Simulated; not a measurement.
What PBE and CCSD(T) cost for CH3OSSi

CH3OSSi (SMILES O[SiH2][C+]=S) has 7 atoms, and is taken here with a charge of +1 and with spin multiplicity 1. A run at the CCSD(T)/def2-TZVPP level (188 basis functions) needed 39 s, on 2 threads of an Arm Neoverse V2. Every run below took under a minute.

Neighbour distances include: Si–O 1.61 Å, C–S 1.49 Å, Si–C 1.95 Å, Si–H 1.47 to 1.48 Å. Single points, run with an electronic-structure code. Settings: def2-TZVPP (188 functions). Hardware for each run: 2 threads of an Arm Neoverse V2.

Method     Energy (hartree)  Correlation energy (hartree)  HOMO–LUMO gap (eV)  Wall time  Notes
PBE-D4     −802.16268        –                             –                   1.6 s
r²SCAN-D4  −802.49531        –                             –                   4.1 s
B3LYP-D4   −802.65648        –                             –                   2.1 s
PBE0-D4    −802.21751        –                             5.72                2.1 s
ωB97M-V    −802.53253        –                             –                   7.0 s
CCSD(T)    −801.48562        −0.72176                      –                   39 s       12 frozen orbitals

At the same numerical settings on the same kind of machine, r²SCAN-D4 took about 2.6 times as long as PBE-D4, ωB97M-V about 4.5 times and CCSD(T) about 25 times.

The CCSD(T) run was launched with:
    dft run in.yaml --threads 2 --pin off --events-out ev --progress --plain --max-ram 4352MiB

Each time is the wall time of a single run on a shared host, where other jobs can slow it. The times of the program are those of a development build of December 2026. Unless noted, its times include a search for a lower state from other starts. Results belong to these settings; their convergence is not shown here.
